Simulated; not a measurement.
What LDA and CCSD(T) cost for TaH3SO3

TaH3SO3 (SMILES [OH][Ta]([OH])([OH])=[S]) has 8 atoms, and is taken here as neutral and with spin multiplicity 1. A run at the CCSD(T)/def2-TZVPP level (233 basis functions) finished in 83 s, on 4 threads of an AMD EPYC 9R45 (Zen 5). Every run below took under five minutes.

Neighbour distances: Ta–S 2.17 Å, Ta–O 1.89 Å, O–H 0.96 Å. Single points, computed with an electronic-structure code. Settings: core potential. Each one ran with 4 threads of an AMD EPYC 9R45 (Zen 5).

Method     Basis                       Energy (hartree)  Correlation energy (hartree)  HOMO–LUMO gap (eV)  Dipole (D)  Wall time  Notes
LDA        def2-TZVPP (233 functions)  −679.98440        –                             4.55                –           0.70 s
BLYP-D4    def2-TZVPP (233 functions)  −683.03606        –                             4.52                –           1.1 s
B97M-V     def2-TZVPP (233 functions)  −682.89730        –                             5.10                –           3.5 s
r²SCAN-D4  def2-TZVPP (233 functions)  −682.96705        –                             5.00                0.77        2.4 s      also forces
BHLYP-D4   def2-TZVPP (233 functions)  −682.82964        –                             8.52                –           1.5 s
HSE06-D4   def2-TZVPP (233 functions)  −682.65762        –                             5.78                –           1.7 s
PBE0-D4    def2-TZVPP (233 functions)  −682.67587        –                             6.56                –           1.4 s
PBE-QIDH   def2-TZVPP (233 functions)  −682.46602        –                             –                   –           2.8 s      8 frozen orbitals
MP2        def2-QZVPP (412 functions)  −682.07475        −1.42971                      –                   –           7.0 s      8 frozen orbitals
RPA@PBE    def2-TZVPP (233 functions)  −682.48028        −1.94264                      –                   –           3.0 s      8 frozen orbitals
CCSD(T)    def2-TZVPP (233 functions)  −681.97817        −1.35541                      –                   –           83 s       8 frozen orbitals

At the same numerical settings on the same kind of machine, PBE-QIDH/def2-TZVPP took about 2.4 times as long as BLYP-D4/def2-TZVPP, RPA@PBE/def2-TZVPP about 2.6 times and CCSD(T)/def2-TZVPP about 72 times. No ratio to BLYP-D4/def2-TZVPP is drawn for r²SCAN-D4/def2-TZVPP or MP2/def2-QZVPP, since the runs differ in settings.

The CCSD(T)/def2-TZVPP run was launched with:
    dft run in.yaml --threads 4 --pin off --events-out ev --progress --plain --max-ram 10444MiB

Times are wall-clock times, each measured once on a shared host, where other jobs can slow it. The program was a development build of December 2026, and later builds may differ in speed. Unless noted, its times include a search for a lower state from other starts. The results hold for the settings shown, and need not be converged.
